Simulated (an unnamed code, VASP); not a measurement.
# Timings for B3SbN2: PBE and r²SCAN

The system is a crystal of composition B3SbN2. A run at the r²SCAN level (6 atoms, 12×12×12 k mesh) needed 64 min in VASP, with 1 MPI rank on an Intel Xeon (Emerald Rapids).

Cell: 6 atoms, space group I-4m2, edges of 8.646 Å, angles of 162.4°, 162.4° and 25°, 9.84 Å³ per atom. Single points with forces and stress, computed with VASP 6.6.1. Settings: no spin polarisation. Each run used 1 MPI rank on an Intel Xeon (Emerald Rapids).
- PBE (plane waves to 600 eV with PAW (B, N, Sb); 14×14×14 mesh): 28 min; no gap, pressure 3.1 GPa, largest force 0.163 eV/Å
- r²SCAN (plane waves to 660 eV with PAW (B, N, Sb); 12×12×12 mesh): 64 min; no gap, pressure 0.7 GPa, largest force 0.033 eV/Å

No ratio is drawn from the two times, since the runs differ in settings. The time of r²SCAN includes a first step with PBE, which took 18 min.

Starting cell: 6 atoms, space group I-4m2, edges of 8.671 Å, angles of 162.4°, 162.4° and 25°, 9.95 Å³ per atom. Relaxation of cell and atoms, computed with the unnamed code. Settings: plane waves to 500 eV with PAW; a 12×12×12 k mesh; no spin polarisation; r²SCAN. Result: relaxed volume 9.84 Å³/atom, no gap.

Each step of the r²SCAN (VASP) run was launched with `mpirun -np 1 vasp_std > vasp.out`.

Each time is the wall time of a single run on a shared host, where other jobs can slow it. Results belong to these settings; their convergence is not shown here.
